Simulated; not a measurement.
# What HF and r²SCAN cost for BeAlSbHF

BeAlSbHF has 5 atoms, and is taken here as neutral and with spin multiplicity 1. A run at the r²SCAN-D4/def2-SVP level (72 basis functions) finished in 3.0 s, on 1 thread of an Arm Neoverse V1. Every run below took under ten seconds.

Neighbour distances: Al–Sb 2.62 Å, Al–F 1.69 Å, Be–Al 2.27 Å, Be–H 1.30 Å. Single points, computed with an electronic-structure code. Hardware for each run: 1 thread of an Arm Neoverse V1.

| Method | Basis | Energy (hartree) | Wall time | Notes |
| --- | --- | --- | --- | --- |
| r²SCAN-D4 | def2-SVP (72 functions) | −597.69143 | 3.0 s | no search from other starts; core potential |
| HF | STO-3G (47 functions) | −6603.40210 | 1.2 s |  |

No ratio is drawn from the two times, since the runs differ in settings.

The r²SCAN-D4/def2-SVP run was launched with `dft run input.yaml --threads 1 --pin off --max-ram 2610MiB --events-out events.jsonl --progress --plain --runs-dir runs`.

Each time is the wall time of a single run on a host shared with other jobs, which makes it rough. The program was a development build of December 2026, and later builds may differ in speed. Unless noted, its times include a search for a lower state from other starts. Results belong to these settings; their convergence is not shown here.
